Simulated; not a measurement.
# Li3SbS4: results and run times by method

The system is a crystal of composition Li3SbS4. A relaxation of cell and atoms at the r²SCAN+rVV10 level (8 atoms, 6×6×6 k mesh) took 32 s, on 4 threads of an Arm Neoverse V1.

Starting cell: 8 atoms, space group I-43m, edges of 5.839 Å, angles of 109.5°, 19.16 Å³ per atom. Relaxation of cell and atoms, run with an electronic-structure code. Settings: plane waves to 500 eV with PAW; a 6×6×6 k mesh; no spin polarisation. r²SCAN+rVV10 took 32 s on 4 threads of an Arm Neoverse V1. Result: relaxed volume 19.76 Å³/atom, gap 2.28 eV.

Starting cell: 8 atoms, space group P1, edges of 5.825, 5.882 and 5.760 Å, angles of 111°, 109.7° and 108.8°, 18.73 Å³ per atom. Relaxation of cell and atoms, run with an electronic-structure code. Settings: plane waves to 420 eV with PAW; a 4×4×4 k mesh; no spin polarisation. PBEsol took 2.2 min on 4 threads of an Arm Neoverse V1. Result: relaxed volume 21.36 Å³/atom, gap 2.12 eV.

The r²SCAN+rVV10 run was launched with `dft run input.yaml --threads 4 --pin off --max-ram 4608MiB --backend cpu --events-out ev --progress --plain --runs-dir out`.

Times are wall-clock times, each measured once on a host shared with other jobs, which makes it rough. The program was a development build of December 2026, and later builds may differ in speed. Gaps are read on the k mesh, which can miss the band edges. Results belong to these settings; their convergence is not shown here.
